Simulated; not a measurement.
# C5H5NOSi: results and run times by method

C5H5NOSi (SMILES N#CC1=CC=C(O)[SiH2]1) has 13 atoms, and is taken here as neutral and with spin multiplicity 1. A run at the r²SCAN-D4/def2-SVP level (141 basis functions) needed 2.3 s, on 2 threads of an Intel Xeon 6975P-C (Granite Rapids). Every run below took under ten seconds.

Neighbour distances include: Si–C 1.90 to 1.91 Å, C–O 1.35 Å, C–N 1.15 Å, C–C 1.35 to 1.44 Å. Single points, run with an electronic-structure code. Each run used 2 threads of an Intel Xeon 6975P-C (Granite Rapids).

| Method | Basis | Energy (hartree) | HOMO–LUMO gap (eV) | Wall time | Notes |
| --- | --- | --- | --- | --- | --- |
| r²SCAN-D4 | def2-SVP (141 functions) | −612.41601 | 2.81 | 2.3 s | no search from other starts |
| HF | STO-3G (49 functions) | −603.05886 | – | 0.30 s |  |

No cost ratio is given, since the runs differ in settings.

The r²SCAN-D4/def2-SVP run was launched with `dft run input.yaml --threads 2 --pin off --max-ram 5220MiB --events-out events.jsonl --progress --plain --runs-dir runs`.

Each time is the wall time of a single run on a host shared with other jobs, which makes it rough. The program was a development build of December 2026, and later builds may differ in speed. Unless noted, its times include a search for a lower state from other starts. Results belong to these settings; their convergence is not shown here.
